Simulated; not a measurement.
# C11H14OZr at 11 levels of theory: results, times and hardware

C11H14OZr (SMILES C[O][ZrH]12345678([CH]9[CH]1[CH]2[CH]3[CH]94)[CH]1[CH]5[CH]6[CH]7[CH]18) has 27 atoms, and is taken here as neutral and with spin multiplicity 1. A run at the CCSD(T)/def2-TZVPP level (624 basis functions) needed 1.8 min, on one NVIDIA H100 GPU and 11 threads of an AMD EPYC 7R13 (Zen 3).

Neighbour distances include: Zr–O 1.94 Å, Zr–C 2.51 to 2.55 Å, C–O 1.38 Å, C–C 1.40 to 1.42 Å. Single points, computed with an electronic-structure code. Settings: core potential. Hardware for each run: one NVIDIA H100 GPU and 11 threads of an AMD EPYC 7R13 (Zen 3).

| Method | Basis | Energy (hartree) | Correlation energy (hartree) | HOMO–LUMO gap (eV) | Dipole (D) | Wall time | Notes |
| --- | --- | --- | --- | --- | --- | --- | --- |
| LDA | def2-TZVPP (624 functions) | −545.58281 | – | 3.75 | – | 2.3 s |  |
| BLYP-D4 | def2-TZVPP (624 functions) | −549.96311 | – | 3.82 | – | 2.4 s |  |
| B97M-V | def2-TZVPP (624 functions) | −550.19999 | – | 4.27 | – | 3.8 s |  |
| r²SCAN-D4 | def2-TZVPP (624 functions) | −549.92071 | – | 4.19 | 1.79 | 3.4 s | also forces |
| HSE06-D4 | def2-TZVPP (624 functions) | −549.55825 | – | 5.02 | – | 2.5 s |  |
| LC-ωPBE | def2-TZVPP (624 functions) | −549.83937 | – | 10.41 | – | 2.6 s |  |
| PBE0-D4 | def2-TZVPP (624 functions) | −549.58986 | – | 5.78 | – | 2.4 s |  |
| B2PLYP | def2-TZVPP (624 functions) | −549.65191 | – | – | – | 3.8 s | 12 frozen orbitals |
| MP2 | def2-QZVPP (1185 functions) | −549.00061 | −2.61635 | – | – | 7.5 s | 12 frozen orbitals |
| RPA@PBE | def2-TZVPP (624 functions) | −550.01907 | −3.79335 | – | – | 4.5 s | 12 frozen orbitals |
| CCSD(T) | def2-TZVPP (624 functions) | −548.94988 | −2.59038 | – | – | 1.8 min | 12 frozen orbitals |

No ratio to LDA/def2-TZVPP is drawn for the higher levels, because of different settings or a GPU on a shared host.

The CCSD(T)/def2-TZVPP run was launched with `dft run in.yaml --threads 11 --pin off --events-out ev --progress --plain --max-ram 166912MiB --backend cuda --devices 0, --max-vram 75GiB`.

Times are wall-clock times, each measured once on a host shared with other jobs, which makes it rough. The program was a development build of December 2026, and later builds may differ in speed. Unless noted, its times include a search for a lower state from other starts. The results hold for the settings shown, and need not be converged.
